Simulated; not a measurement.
# C2H3BF at 2 levels of theory: results, times and hardware

C2H3BF has 7 atoms, and is taken here with a charge of −1 and with spin multiplicity 1. A run at the r²SCAN-D4/def2-SVPD level (107 basis functions) took 3.9 s, on 2 threads of an AMD EPYC (Zen 3).

Neighbour distances: C–C 1.43 Å, B–C 1.43 to 1.53 Å, C–H 1.08 to 1.09 Å, B–H 1.18 Å. No bond of normal length joins C2H3B and F, which come within 1.69 Å. Single points, run with an electronic-structure code. Each one ran with 2 threads of an AMD EPYC (Zen 3).

| Method | Basis | Energy (hartree) | Wall time | Notes |
| --- | --- | --- | --- | --- |
| r²SCAN-D4 | def2-SVPD (107 functions) | −202.41467 | 3.9 s | no search from other starts |
| HF | STO-3G (23 functions) | −198.67845 | 0.62 s |  |

No ratio is drawn from the two times, since the runs differ in settings.

The r²SCAN-D4/def2-SVPD run was launched with `dft run input.yaml --threads 2 --pin off --max-ram 4350MiB --events-out events.jsonl --progress --plain --runs-dir runs`.

Times are wall-clock times, each measured once on a shared host, where other jobs can slow it. The program was a development build of December 2026, and later builds may differ in speed. Unless noted, its times include a search for a lower state from other starts. The results hold for the settings shown, and need not be converged.
